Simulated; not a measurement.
# How long does r²SCAN take for TiSi2O6?

The system is a crystal of composition TiSi2O6. A run at the r²SCAN level (18 atoms, 4×4×5 k mesh) took 1.7 min, on 1 thread of an Intel Xeon Platinum 8375C (Ice Lake). Every run below took under five minutes.

Cell: 18 atoms, space group C2/c, edges of 6.582, 6.582 and 5.366 Å, angles of 104.8°, 104.8° and 84.3°, 12.06 Å³ per atom. Single points with forces, stress, populations and field gradients, computed with an electronic-structure code. Settings: a 4×4×5 k mesh; no spin polarisation. Hardware for each run: 1 thread of an Intel Xeon Platinum 8375C (Ice Lake).

| Method | Basis | Gap (eV) | Pressure (GPa) | Largest force (eV/Å) | Wall time |
| --- | --- | --- | --- | --- | --- |
| PBE | PAW, 420 eV | 3.39 | −0.5 | 0.125 | 38 s |
| r²SCAN | PAW, 500 eV | 3.76 | −6.0 | 0.356 | 1.7 min |

No ratio is drawn from the two times, since the runs differ in settings.

The r²SCAN run was launched with `dft run input.yaml --threads 1 --pin off --max-ram 2560MiB --backend cpu --events-out ev --progress --plain --runs-dir out`.

Each time is the wall time of a single run on a host shared with other jobs, which makes it rough. The times of the program are those of a development build of December 2026. Gaps are read on the k mesh, which can miss the band edges. The results hold for the settings shown, and need not be converged.
